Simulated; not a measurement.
# How long does r²SCAN take for Ga2TeBr4?

The system is a crystal of composition Ga2TeBr4. A run at the r²SCAN level (7 atoms, 4×4×6 k mesh) needed 23 s, on 1 thread of an Intel Xeon 6975P-C (Granite Rapids). Every run below took under five minutes.

Cell: 7 atoms, space group P4mm, edges of 7.689, 7.689 and 4.465 Å, angles of 90°, 37.71 Å³ per atom. Single points with forces and stress, run with an electronic-structure code. Settings: a 4×4×6 k mesh; no spin polarisation. Each one ran with 1 thread of an Intel Xeon 6975P-C (Granite Rapids).
- PBE (plane waves to 420 eV with PAW; also bands on a path, DOS, Bader charges, populations and fields on a grid): 1.8 min; gap 0.84 eV, pressure 0.0 GPa, largest force 0.002 eV/Å
- r²SCAN (plane waves to 500 eV with PAW): 23 s; gap 1.13 eV, pressure −0.7 GPa, largest force 0.071 eV/Å

No ratio is drawn from the two times, since the runs differ in settings.

The r²SCAN run was launched with `dft run input.yaml --threads 1 --pin off --max-ram 2560MiB --backend cpu --events-out ev --progress --plain --runs-dir out`.

Each time is the wall time of a single run on a host shared with other jobs, which makes it rough. The program was a development build of December 2026, and later builds may differ in speed. Gaps are read on the k mesh, which can miss the band edges. Results belong to these settings; their convergence is not shown here.
